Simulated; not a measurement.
# The cost of calculations on NaBiS2

The system is a crystal of composition NaBiS2. A run at the G₀W₀@PBE level (4 atoms, 4×4×4 k mesh) needed 22 min, on 2 threads of an Arm Neoverse V2.

Cell: 4 atoms, space group R-3m, edges of 7.141 Å, angles of 32.9°, 23.89 Å³ per atom. Single points, run with an electronic-structure code. Settings: no spin polarisation.

| Method | Basis | k mesh | Gap (eV) | Pressure (GPa) | Largest force (eV/Å) | Wall time | Hardware | Notes |
| --- | --- | --- | --- | --- | --- | --- | --- | --- |
| PBE | PAW, 420 eV | 8×8×8 | 1.49 | 1.1 | 0.054 | 8.6 s | 2 threads, Arm Neoverse N1 | also forces, stress and bands on a path |
| r²SCAN | PAW, 500 eV | 6×6×6 | 1.82 | 0.0 | 0.001 | 4.4 s | 4 threads, Arm Neoverse V1 | also forces, stress and fields on a grid |
| HSE06 | PAW, 420 eV | 4×4×4 | 2.18 | −0.5 | 0.132 | 22 s | 4 threads, Arm Neoverse V1 | also forces and stress |
| G₀W₀@HSE06 | PAW, 420 eV | 4×4×4 | 2.47 | – | – | 9.7 min | 2 threads, Arm Neoverse V2 | 359 empty bands; screening to 140 eV; contour deformation |
| G₀W₀@LDA | PAW, 420 eV | 4×4×4 | 2.11 | – | – | 5.7 min | 2 threads, Arm Neoverse V2 | 359 empty bands; screening to 140 eV; contour deformation |
| G₀W₀@PBE | PAW, 420 eV | 4×4×4 | 2.20 | – | – | 22 min | 2 threads, Arm Neoverse V2 | 660 empty bands; screening to 210 eV; contour deformation |

No ratio to PBE is drawn for the higher levels, since the runs differ in hardware and settings. The 2.47 eV of G₀W₀@HSE06 is a quasiparticle gap; its starting point has 2.18 eV.

Starting cell: 4 atoms, space group R-3m, edges of 7.136 Å, angles of 32.9°, 23.81 Å³ per atom. Relaxations of cell and atoms, computed with an electronic-structure code. Settings: a 12×12×12 k mesh; no spin polarisation. Each run used 1 thread of an Arm Neoverse V1.

| Method | Basis | Relaxed volume (Å³/atom) | Gap (eV) | Wall time |
| --- | --- | --- | --- | --- |
| PBE | PAW, 420 eV | 24.44 | 1.45 | 1.7 min |
| r²SCAN | PAW, 500 eV | 23.89 | 1.82 | 4.1 min |

No ratio is drawn from the two times, since the runs differ in settings.

The G₀W₀@PBE run was launched with `dft run input.yaml --threads 2 --pin off --max-ram 3686MiB --backend cpu --events-out ev --progress --plain --runs-dir out`.

Times are wall-clock times, each measured once on a host shared with other jobs, which makes it rough. The times of the program are those of a development build of December 2026. Gaps are read on the k mesh, which can miss the band edges. Results belong to these settings; their convergence is not shown here.
